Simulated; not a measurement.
# Mg4H6O7: results and run times by method

Mg4H6O7 has 17 atoms, and is taken here as neutral and with spin multiplicity 1. A run at the MP2/def2-SVP level (200 basis functions) took 4.2 s, on 6 threads of an Intel Xeon at 2.7 GHz, building on an earlier run. Every run below took under a minute.

Neighbour distances include: Mg–Mg 2.78 to 2.94 Å, Mg–O 1.81 to 2.09 Å, O–O 1.54 Å, Mg–H 1.71 Å. Single points, computed with an electronic-structure code. Each run used 6 threads of an Intel Xeon at 2.7 GHz.
- BLYP-D4 (def2-TZVP, 381 functions; no search from other starts; started from an earlier run): 6.5 s; energy −1331.15731 hartree, HOMO–LUMO gap 3.22 eV
- PBE-D4 (def2-TZVP, 381 functions; no search from other starts; started from an earlier run): 6.0 s; energy −1330.13350 hartree, HOMO–LUMO gap 3.31 eV
- r²SCAN-D4 (def2-TZVP, 381 functions; no search from other starts; started from an earlier run): 9.0 s; energy −1330.84023 hartree, HOMO–LUMO gap 4.13 eV
- HF (cc-pVTZ-DK, 430 functions): 11 s; energy −1328.23424 hartree
- PBE0-D4 (def2-TZVP, 381 functions; no search from other starts; started from an earlier run): 15 s; energy −1330.19574 hartree, HOMO–LUMO gap 5.51 eV
- MP2 (def2-SVP, 200 functions; 11 frozen orbitals; no search from other starts; started from an earlier run): 4.2 s; energy −1327.23071 hartree, correlation energy −1.50658 hartree

No ratio to PBE-D4/def2-TZVP is drawn for r²SCAN-D4/def2-TZVP, PBE0-D4/def2-TZVP or MP2/def2-SVP, because of different settings or a start from an earlier run.

The MP2/def2-SVP run was launched with `dft run in.yaml --threads 6 --pin off --events-out ev --progress --plain --max-ram 7833MiB`.

Each time is the wall time of a single run on a shared host, where other jobs can slow it. The times of the program are those of a development build of December 2026. Unless noted, its times include a search for a lower state from other starts. The results hold for the settings shown, and need not be converged.
